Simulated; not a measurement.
# How long does r²SCAN take for CH5AlF2Si?

CH5AlF2Si has 10 atoms, and is taken here as neutral and with spin multiplicity 1. A run at the r²SCAN-D4/def2-SVP level (103 basis functions) took 2.1 s, on 2 threads of an Arm Neoverse V1. Every run below took under ten seconds.

Neighbour distances include: Al–Si 2.66 Å, Al–F 1.66 to 1.68 Å, Si–C 1.80 Å, Al–C 2.25 Å. No bond of normal length joins CH3AlF2Si, H and H, which come within 0.80 Å. Single points, run with an electronic-structure code. Hardware for each run: 2 threads of an Arm Neoverse V1.
- r²SCAN-D4 (def2-SVP, 103 functions; no search from other starts): 2.1 s; energy −772.23036 hartree
- HF (STO-3G, 38 functions): 0.16 s; energy −760.90824 hartree

No cost ratio is given, since the runs differ in settings.

The r²SCAN-D4/def2-SVP run was launched with `dft run input.yaml --threads 2 --pin off --max-ram 4350MiB --events-out events.jsonl --progress --plain --runs-dir runs`.

Times are wall-clock times, each measured once on a shared host, where other jobs can slow it. The times of the program are those of a development build of December 2026. Unless noted, its times include a search for a lower state from other starts. The results hold for the settings shown, and need not be converged.
